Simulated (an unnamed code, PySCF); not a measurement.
# What CCSD(T) cost for C4H7ClSi

C4H7ClSi (SMILES Cl[SiH]1CC=CC1) has 13 atoms, and is taken here as neutral and with spin multiplicity 1. A run at the CCSD(T)/def2-SVP level (127 basis functions) finished in 21 s in the unnamed code, on 2 threads of an Intel Xeon Platinum 8375C (Ice Lake).

Neighbour distances include: Si–Cl 2.02 Å, Si–C 1.91 Å, C–C 1.32 to 1.50 Å, Si–H 1.46 Å. NMR calculations, computed with PySCF 2.14.0 (with in-house routines). Settings: density fitting. Hardware for each run: 1 thread of an Arm Neoverse V2.

| Method | Basis | Mean C shielding (ppm) | Mean H shielding (ppm) | HOMO–LUMO gap (eV) | Notes |
| --- | --- | --- | --- | --- | --- |
| BLYP | 6-31G* (106 functions) | 115.5 | 28.99 | 5.73 |  |
| PBE0 | 6-31++G** (158 functions) | 122.8 | 28.07 | 7.18 | continuum solvent, dichloromethane; also field gradients |
| X3LYP | pcSseg-1 (151 functions) | 100.0 | 28.28 | 7.53 | also field gradients |

No ratio to BLYP/6-31G* is drawn for PBE0/6-31++G** or X3LYP/pcSseg-1, since the runs differ in settings.

Another geometry was used too. Neighbour distances include: Si–Cl 2.09 Å, Si–C 1.89 Å, C–C 1.35 to 1.51 Å, Si–H 1.49 Å. Single points, run with the unnamed code. Each one ran with 2 threads of an Intel Xeon Platinum 8375C (Ice Lake).

| Method | Basis | Energy (hartree) | Correlation energy (hartree) | Wall time | Notes |
| --- | --- | --- | --- | --- | --- |
| MP2 | def2-TZVPP (306 functions) | −905.07230 | −0.96398 | 17 s | 14 frozen orbitals |
| CCSD(T) | def2-SVP (127 functions) | −904.53428 | −0.85763 | 21 s | 14 frozen orbitals |

No cost ratio is given, since the runs differ in settings.

Neighbour distances include: Si–Cl 2.02 Å, Si–C 1.91 Å, C–C 1.32 to 1.50 Å, Si–H 1.46 Å. Single point, computed with the unnamed code. Settings: def2-SVP (127 functions); no search from other starts. r²SCAN-D4 took 4.2 s on 2 threads of an Intel Xeon Platinum 8375C (Ice Lake). Result: energy −905.87220 hartree.

The CCSD(T)/def2-SVP run was launched with `dft run input.yaml --threads 2 --pin off --max-ram 4350MiB --events-out events.jsonl --progress --plain --runs-dir runs`.

Each time is the wall time of a single run on a shared host, where other jobs can slow it. The unnamed code was a development build of December 2026, and later builds may differ in speed. Unless noted, its times include a search for a lower state from other starts. The results hold for the settings shown, and need not be converged.
